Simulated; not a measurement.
# SiBrClF2 at 12 levels of theory: results, times and hardware

SiBrClF2 (SMILES F[Si](F)(Cl)Br) has 5 atoms, and is taken here as neutral and with spin multiplicity 1. A run at the CCSD(T)/def2-TZVPP level (194 basis functions) took 32 s, on 4 threads of an Arm Neoverse V1. Every run below took under a minute.

Neighbour distances: Si–Br 2.17 Å, Si–Cl 2.01 Å, Si–F 1.57 Å. Single points, run with an electronic-structure code.

| Method | Basis | Energy (hartree) | Correlation energy (hartree) | HOMO–LUMO gap (eV) | Dipole (D) | Wall time | Hardware | Notes |
| --- | --- | --- | --- | --- | --- | --- | --- | --- |
| LDA | def2-TZVPP (194 functions) | −3516.43985 | – | 6.51 | – | 0.95 s | 4 threads, Arm Neoverse V1 |  |
| BLYP-D4 | def2-TZVPP (194 functions) | −3523.91029 | – | 6.55 | – | 1.6 s | 4 threads, Arm Neoverse V1 |  |
| B97M-V | def2-TZVPP (194 functions) | −3523.16750 | – | 7.58 | – | 6.5 s | 4 threads, Arm Neoverse V1 |  |
| r²SCAN-D4 | def2-TZVPP (194 functions) | −3523.74777 | – | 7.44 | 0.70 | 4.3 s | 4 threads, Arm Neoverse V1 | also forces |
| HF | cc-pVDZ (91 functions) | −3519.92123 | – | 16.21 | – | 4.8 s | 1 thread, Arm Neoverse V2 |  |
| HSE06-D4 | def2-TZVPP (194 functions) | −3523.12115 | – | 8.22 | – | 3.3 s | 4 threads, Arm Neoverse V1 |  |
| PBE0-D4 | def2-TZVPP (194 functions) | −3523.13868 | – | 9.00 | – | 2.7 s | 4 threads, Arm Neoverse V1 |  |
| r²SCANh-D4 | def2-TZVPP (194 functions) | −3523.73359 | – | 8.26 | – | 5.5 s | 4 threads, Arm Neoverse V1 |  |
| PBE-QIDH | def2-TZVPP (194 functions) | −3522.64032 | – | – | – | 4.4 s | 4 threads, Arm Neoverse V1 | 21 frozen orbitals |
| MP2 | def2-QZVPP (343 functions) | −3521.63916 | −1.46473 | – | – | 13 s | 4 threads, Arm Neoverse V1 | 21 frozen orbitals |
| RPA@PBE | def2-TZVPP (194 functions) | −3521.63680 | −1.61220 | – | – | 3.7 s | 4 threads, Arm Neoverse V1 | 21 frozen orbitals |
| CCSD(T) | def2-TZVPP (194 functions) | −3521.21710 | −1.12415 | – | – | 32 s | 4 threads, Arm Neoverse V1 | 21 frozen orbitals |

On like hardware and at like settings, PBE-QIDH/def2-TZVPP took about 2.8 times as long as BLYP-D4/def2-TZVPP, RPA@PBE/def2-TZVPP about 2.3 times and CCSD(T)/def2-TZVPP about 20 times. No ratio to BLYP-D4/def2-TZVPP is drawn for r²SCAN-D4/def2-TZVPP or MP2/def2-QZVPP, since the runs differ in settings.

The CCSD(T)/def2-TZVPP run was launched with `dft run in.yaml --threads 4 --pin off --events-out ev --progress --plain --max-ram 10444MiB`.

Times are wall-clock times, each measured once on a shared host, where other jobs can slow it. The program was a development build of December 2026, and later builds may differ in speed. Unless noted, its times include a search for a lower state from other starts. Results belong to these settings; their convergence is not shown here.
